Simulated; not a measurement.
# The cost of calculations on C4H6FN2

C4H6FN2 (SMILES C[n+]1cc[nH]c1F) has 13 atoms, and is taken here with a charge of +1 and with spin multiplicity 1. A run at the r²SCAN-D4/def2-SVP level (128 basis functions) needed 2.3 s, on 2 threads of an Intel Xeon at 2.7 GHz. Every run below took under ten seconds.

Neighbour distances include: C–F 1.30 Å, C–N 1.33 to 1.44 Å, C–C 1.36 Å, N–H 1.01 Å. Single points, run with an electronic-structure code. Each run used 2 threads of an Intel Xeon at 2.7 GHz.

| Method | Basis | Energy (hartree) | Wall time | Notes |
| --- | --- | --- | --- | --- |
| r²SCAN-D4 | def2-SVP (128 functions) | −364.67133 | 2.3 s | no search from other starts |
| HF | STO-3G (41 functions) | −358.47279 | 0.40 s |  |

No ratio is drawn from the two times, since the runs differ in settings.

The r²SCAN-D4/def2-SVP run was launched with `dft run input.yaml --threads 2 --pin off --max-ram 4350MiB --events-out events.jsonl --progress --plain --runs-dir runs`.

Times are wall-clock times, each measured once on a shared host, where other jobs can slow it. The times of the program are those of a development build of December 2026. Unless noted, its times include a search for a lower state from other starts. Results belong to these settings; their convergence is not shown here.
